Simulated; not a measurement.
# The cost of calculations on CdZnTe2

The system is a crystal of composition CdZnTe2. A run at the HSE06 level (4 atoms, 4×4×4 k mesh) needed 3.9 min, on 2 threads of an Arm Neoverse V1.

Cell: 4 atoms, space group R3m, edges of 7.797 Å, angles of 33.3°, 31.84 Å³ per atom. Single points with forces and stress, computed with an electronic-structure code. Settings: no spin polarisation.
- PBE (plane waves to 420 eV with PAW; 6×6×6 mesh; also bands on a path and fields on a grid): 19 s on 2 threads of an Arm Neoverse V1; gap 0.71 eV, pressure 1.2 GPa, largest force 0.027 eV/Å
- r²SCAN (plane waves to 500 eV with PAW; 4×4×4 mesh): 7.4 s on 4 threads of an Arm Neoverse N1; gap 1.22 eV, pressure 0.1 GPa, largest force 0.021 eV/Å
- HSE06 (plane waves to 420 eV with PAW; 4×4×4 mesh; also bands on a path): 3.9 min on 2 threads of an Arm Neoverse V1; gap 1.64 eV, pressure 0.5 GPa, largest force 0.056 eV/Å
- PBE0 (plane waves to 420 eV with PAW; 4×4×4 mesh; also bands on a path): 3.9 min on 2 threads of an Arm Neoverse V1; gap 2.26 eV, pressure 0.3 GPa, largest force 0.056 eV/Å

No ratio to PBE is drawn for r²SCAN, HSE06 or PBE0, since the runs differ in hardware or settings.

Starting cell: 4 atoms, space group R3m, edges of 7.849 Å, angles of 33.6°, 32.92 Å³ per atom. Relaxations of cell and atoms, run with an electronic-structure code. Settings: no spin polarisation.
- PBEsol (plane waves to 420 eV with PAW; 12×12×12 mesh; also fields on a grid): 2.6 min on 4 threads of an Arm Neoverse V2; relaxed volume 30.96 Å³/atom, gap 0.71 eV
- r²SCAN (plane waves to 500 eV with PAW; 9×9×9 mesh): 8.6 min on 1 thread of an Arm Neoverse V1; relaxed volume 31.84 Å³/atom, gap 1.22 eV

No cost ratio is given, since the runs differ in hardware and settings.

The HSE06 run was launched with `dft run input.yaml --threads 2 --pin off --max-ram 2211MiB --backend cpu --events-out ev --progress --plain --runs-dir out`.

Each time is the wall time of a single run on a shared host, where other jobs can slow it. The times of the program are those of a development build of December 2026. Gaps are read on the k mesh, which can miss the band edges. The results hold for the settings shown, and need not be converged.
